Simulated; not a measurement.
The cost of calculations on C2H9ClGeSi

C2H9ClGeSi (SMILES C[Si](C)(Cl)[GeH3]) has 14 atoms, and is taken here as neutral and with spin multiplicity 1. A run at the CCSD(T)/def2-SVP level (141 basis functions) finished in 14 s, on 4 threads of an Intel Xeon Platinum 8375C (Ice Lake). Every run below took under a minute.

Neighbour distances include: Ge–Si 2.38 Å, Si–Cl 2.08 Å, Si–C 1.86 Å, Ge–H 1.54 Å. Single points, run with an electronic-structure code. Hardware for each run: 4 threads of an Intel Xeon Platinum 8375C (Ice Lake).

Method      Basis                       Energy (hartree)  Correlation energy (hartree)  HOMO–LUMO gap (eV)  Dipole (D)  Wall time  Notes
LDA         def2-TZVPP (320 functions)  −2901.85774       –                             5.87                –           2.3 s
revPBE-D4   def2-TZVPP (320 functions)  −2908.16010       –                             6.02                –           3.4 s
B97M-V      def2-TZVPP (320 functions)  −2907.88826       –                             6.55                –           11 s
r²SCAN-D4   def2-TZVPP (320 functions)  −2908.34832       –                             6.54                2.04        6.5 s      also forces
HSE06-D4    def2-TZVPP (320 functions)  −2907.81466       –                             7.20                –           6.0 s
PBE0-D4     def2-TZVPP (320 functions)  −2907.83489       –                             7.96                –           5.5 s
r²SCAN0-D4  def2-TZVPP (320 functions)  −2908.31894       –                             8.30                –           7.5 s
B2PLYP      def2-TZVPP (320 functions)  −2907.75610       –                             –                   –           9.5 s      21 frozen orbitals
MP2         def2-TZVPP (320 functions)  −2905.84480       −0.93480                      –                   –           9.0 s      21 frozen orbitals
RPA@PBE     def2-TZVPP (320 functions)  −2906.41850       −1.58225                      –                   –           9.5 s      21 frozen orbitals
CCSD(T)     def2-SVP (141 functions)    −2905.13809       −0.84342                      –                   –           14 s       21 frozen orbitals

At the same numerical settings on the same kind of machine, B2PLYP/def2-TZVPP took about 4.1 times as long as LDA/def2-TZVPP, MP2/def2-TZVPP about 3.9 times and RPA@PBE/def2-TZVPP about 4.1 times. No ratio to LDA/def2-TZVPP is drawn for r²SCAN-D4/def2-TZVPP or CCSD(T)/def2-SVP, since the runs differ in settings.

The CCSD(T)/def2-SVP run was launched with:
    dft run in.yaml --threads 4 --pin off --events-out ev --progress --plain --max-ram 11315MiB

Each time is the wall time of a single run on a host shared with other jobs, which makes it rough. The program was a development build of December 2026, and later builds may differ in speed. Unless noted, its times include a search for a lower state from other starts. The results hold for the settings shown, and need not be converged.
